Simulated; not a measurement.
# The cost of calculations on MoN2H4S2

MoN2H4S2 (SMILES [NH2][Mo]([NH2])(=[S])=[S]) has 9 atoms, and is taken here as neutral and with spin multiplicity 1. A run at the CCSD(T)/def2-TZVPP level (258 basis functions) took 5.9 min, on 4 threads of an Arm Neoverse V2. Every run below took under ten minutes.

Neighbour distances: Mo–S 2.10 Å, Mo–N 1.92 Å, N–H 1.01 Å. Single points, run with an electronic-structure code. Settings: core potential. Hardware for each run: 4 threads of an Arm Neoverse V2.

| Method | Basis | Energy (hartree) | Correlation energy (hartree) | HOMO–LUMO gap (eV) | Dipole (D) | Wall time | Notes |
| --- | --- | --- | --- | --- | --- | --- | --- |
| LDA | def2-TZVPP (258 functions) | −973.01035 | – | 2.45 | – | 1.8 s |  |
| revPBE-D4 | def2-TZVPP (258 functions) | −976.66656 | – | 2.47 | – | 2.9 s |  |
| B97M-V | def2-TZVPP (258 functions) | −976.52766 | – | 2.83 | – | 13 s |  |
| r²SCAN-D4 | def2-TZVPP (258 functions) | −976.68123 | – | 2.72 | 3.85 | 7.5 s | also forces |
| HSE06-D4 | def2-TZVPP (258 functions) | −976.30450 | – | 3.45 | – | 4.7 s |  |
| PBE0-D4 | def2-TZVPP (258 functions) | −976.32491 | – | 4.21 | – | 4.3 s |  |
| r²SCAN0-D4 | def2-TZVPP (258 functions) | −976.57491 | – | 4.38 | – | 8.0 s |  |
| B2PLYP | def2-TZVPP (258 functions) | −976.33001 | – | – | – | 9.0 s | 12 frozen orbitals |
| MP2 | def2-QZVPP (455 functions) | −975.51683 | −1.52447 | – | – | 31 s | 12 frozen orbitals |
| RPA@PBE | def2-TZVPP (258 functions) | −975.93064 | −2.04766 | – | – | 7.5 s | 12 frozen orbitals |
| CCSD(T) | def2-TZVPP (258 functions) | −975.40837 | −1.44855 | – | – | 5.9 min | 12 frozen orbitals |

On like hardware and at like settings, B2PLYP/def2-TZVPP took about 5.1 times as long as LDA/def2-TZVPP, RPA@PBE/def2-TZVPP about 4.3 times and CCSD(T)/def2-TZVPP about 200 times. No ratio to LDA/def2-TZVPP is drawn for r²SCAN-D4/def2-TZVPP or MP2/def2-QZVPP, since the runs differ in settings.

The CCSD(T)/def2-TZVPP run was launched with `dft run in.yaml --threads 4 --pin off --events-out ev --progress --plain --max-ram 10444MiB`.

Times are wall-clock times, each measured once on a shared host, where other jobs can slow it. The program was a development build of December 2026, and later builds may differ in speed. Unless noted, its times include a search for a lower state from other starts. The results hold for the settings shown, and need not be converged.
